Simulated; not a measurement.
The cost of calculations on SiH2SBrF

SiH2SBrF (SMILES FBr.[SiH]S) has 6 atoms, and is taken here as neutral and with spin multiplicity 1. A run at the CCSD(T)/pcseg-1 level (87 basis functions) finished in 22 s, on 1 thread of an Intel Xeon at 2.5 GHz (Skylake/Cascade Lake). Every run below took under a minute.

Neighbour distances: Br–F 1.80 Å, Si–S 2.12 Å, S–H 1.35 Å, Si–H 1.53 Å. No bond of normal length joins BrF and SiH2S, which come within 2.92 Å. Single points, computed with an electronic-structure code. Settings: pcseg-1 (87 functions). Each one ran with 1 thread of an Intel Xeon at 2.5 GHz (Skylake/Cascade Lake).

Method        Energy (hartree)  Correlation energy (hartree)  Wall time  Notes
PBE-D3(BJ)    −3361.64437       –                             4.8 s
SVWN5         −3355.74432       –                             3.6 s
B97M-V        −3361.70538       –                             19 s
HF            −3358.92311       –                             5.1 s
B3LYP-D3(BJ)  −3362.50476       –                             7.8 s
r²SCAN0       −3362.24979       –                             9.6 s
ωB97M-V       −3362.18528       –                             28 s
B2PLYP        −3361.61621       –                             11 s       20 frozen orbitals
MP2           −3359.45299       −0.52988                      9.9 s      20 frozen orbitals
RPA@PBE       −3359.74190       −0.86346                      11 s       20 frozen orbitals
CCSD(T)       −3359.50971       −0.58660                      22 s       20 frozen orbitals

At the same numerical settings on the same kind of machine, B2PLYP took about 0.41 times as long as ωB97M-V. A ratio under one can come from fewer iterations or a quieter host. No ratio to ωB97M-V is drawn for MP2, RPA@PBE or CCSD(T), because of different settings or searches for a lower state. MP2 gives 90 % of the correlation energy of CCSD(T).

The CCSD(T) run was launched with:
    dft run input.yaml --threads 1 --pin off --max-ram 2610MiB --events-out events.jsonl --progress --plain --runs-dir runs

Times are wall-clock times, each measured once on a host shared with other jobs, which makes it rough. The times of the program are those of a development build of December 2026. Unless noted, its times include a search for a lower state from other starts. The results hold for the settings shown, and need not be converged.
